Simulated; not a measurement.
Timings for ScIn: PBE and r²SCAN

The system is a crystal of composition ScIn. A relaxation of cell and atoms at the r²SCAN level (2 atoms, 6×6×6 k mesh) needed 64 s, on 1 thread of an Arm Neoverse V2. Every run below took under five minutes.

Starting cell: 2 atoms, space group P-6m2, edges of 3.693, 3.693 and 3.602 Å, angles of 90°, 90° and 120°, 21.27 Å³ per atom. Relaxations of cell and atoms, computed with an electronic-structure code. Settings: a 6×6×6 k mesh; no spin polarisation.

Method  Basis        Relaxed volume (Å³/atom)  Gap (eV)  Wall time  Hardware
PBE     PAW, 420 eV  24.23                     none      61 s       1 thread, Intel Xeon Platinum 8259CL (Cascade Lake)
r²SCAN  PAW, 500 eV  23.94                     none      64 s       1 thread, Arm Neoverse V2

No ratio is drawn from the two times, since the runs differ in hardware and settings.

The r²SCAN run was launched with:
    dft run input.yaml --threads 1 --pin off --max-ram 3072MiB --backend cpu --events-out ev --progress --plain --runs-dir out

Each time is the wall time of a single run on a shared host, where other jobs can slow it. The times of the program are those of a development build of December 2026. The results hold for the settings shown, and need not be converged.
